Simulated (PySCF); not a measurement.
# How long does CAM-B3LYP take for C10H12O2?

C10H12O2 (SMILES CC1=CC(=O)C(C(C)C)=CC1=O) has 24 atoms, and is taken here as neutral and with spin multiplicity 1. An NMR calculation at the CAM-B3LYP/6-31G* level (192 basis functions) needed 61 s in PySCF, on 1 thread of an Arm Neoverse V2. Every run below took under five minutes.

Neighbour distances: C–O 1.22 Å, C–C 1.34 to 1.53 Å, C–H 1.08 to 1.10 Å. NMR calculation, run with PySCF 2.14.0 (with in-house routines). Settings: 6-31G* (192 functions); density fitting. CAM-B3LYP took 61 s on 1 thread of an Arm Neoverse V2. Result: mean C shielding 93.8 ppm, mean H shielding 29.98 ppm, HOMO–LUMO gap 6.73 eV.

Another geometry was used too. Neighbour distances: C–O 1.21 Å, C–C 1.34 to 1.54 Å, C–H 1.09 to 1.10 Å. Single point, computed with PySCF 2.14.0 (with in-house routines). Settings: 6-31G* (192 functions); density fitting. B97-D took 47 s on 1 thread of an Arm Neoverse V2. Result: energy −538.30138 hartree, HOMO–LUMO gap 1.87 eV, dipole 0.16 D.

Times are wall-clock times, each measured once on a host shared with other jobs, which makes it rough. Results belong to these settings; their convergence is not shown here.
